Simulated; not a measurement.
# How long does HSE06 take for MgBr2?

The system is a crystal of composition MgBr2. A run at the HSE06 level (6 atoms, 2×2×4 k mesh) took 13 s, on 4 threads of an Arm Neoverse V2. Every run below took under a minute.

Cell: 6 atoms, space group P4_2/mnm, edges of 6.395, 6.395 and 3.934 Å, angles of 90°, 26.81 Å³ per atom. Single points with forces and stress, run with an electronic-structure code. Settings: no spin polarisation.
- PBE (plane waves to 420 eV with PAW; 4×4×6 mesh; also bands on a path): 4.2 s on 2 threads of an Arm Neoverse V2; gap 3.15 eV, pressure 1.0 GPa, largest force 0.001 eV/Å
- r²SCAN (plane waves to 500 eV with PAW; 4×4×6 mesh): 6.7 s on 2 threads of an Arm Neoverse V2; gap 4.02 eV, pressure 0.0 GPa, largest force 0.002 eV/Å
- HSE06 (plane waves to 420 eV with PAW; 2×2×4 mesh): 13 s on 4 threads of an Arm Neoverse V2; gap 4.40 eV, pressure 0.1 GPa, largest force 0.047 eV/Å

No ratio to PBE is drawn for r²SCAN or HSE06, since the runs differ in hardware or settings.

Starting cell: 6 atoms, space group P4_2/mnm, edges of 6.344, 6.344 and 3.924 Å, angles of 90°, 26.32 Å³ per atom. Relaxation of cell and atoms, run with an electronic-structure code. Further output: fields on a grid. Settings: plane waves to 500 eV with PAW; a 4×4×6 k mesh; no spin polarisation. r²SCAN+rVV10 took 52 s on 2 threads of an Arm Neoverse V1. Result: relaxed volume 26.28 Å³/atom, gap 4.04 eV.

The HSE06 run was launched with `dft run input.yaml --threads 4 --pin off --max-ram 4608MiB --backend cpu --events-out ev --progress --plain --runs-dir out`.

Each time is the wall time of a single run on a host shared with other jobs, which makes it rough. The program was a development build of December 2026, and later builds may differ in speed. Gaps are read on the k mesh, which can miss the band edges. Results belong to these settings; their convergence is not shown here.
